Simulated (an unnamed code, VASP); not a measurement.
# The cost of calculations on Al2N2

The system is an interface cell of composition Al2N2. A run at the HSE06 level (4 atoms, 4×4×2 k mesh) needed 2.6 s in the unnamed code, on one NVIDIA GB300 GPU and 8 threads of an Arm Neoverse V2.

Cell: 4 atoms, edges of 3.096, 3.096 and 4.378 Å, angles of 90°. Single points with forces, populations and analysis of states, computed with the unnamed code. Settings: a 4×4×2 k mesh; no spin polarisation. Each one ran with one NVIDIA GB300 GPU and 8 threads of an Arm Neoverse V2.

| Method | Basis | Gap (eV) | Wall time |
| --- | --- | --- | --- |
| r²SCAN | PAW, 500 eV | 3.93 | 2.1 s |
| HSE06 | PAW, 420 eV | 4.55 | 2.6 s |

No cost ratio is given, since the runs differ in settings.

Another structure of this composition: 4 atoms, edges of 3.096, 4.378 and 3.096 Å, angles of 90°. Single points with forces and stress, computed with VASP 6.6.1. Settings: no spin polarisation. Each run used 1 MPI rank on an AMD EPYC 9R45 (Zen 5).

| Method | Basis | k mesh | Gap (eV) | Notes |
| --- | --- | --- | --- | --- |
| PBEsol | PAW (Al, N), 520 eV | 6×4×6 | 3.18 |  |
| r²SCAN | PAW (Al, N), 580 eV | 4×3×4 | 3.92 |  |
| HSE06 | PAW (Al, N), 520 eV | 4×3×4 | 4.54 | also fields on a grid |

Each step of the HSE06 (VASP) run was launched with `mpirun -np 1 vasp_std > vasp.out`.

Each time is the wall time of a single run on a shared host, where other jobs can slow it. Other jobs may have used the GPU too. The times of the unnamed code are those of a development build of December 2026. Gaps lie between the cell's highest filled and lowest empty level on the k mesh. The 4×4×2 mesh is coarse, and a denser one would cost more. Results belong to these settings; their convergence is not shown here.
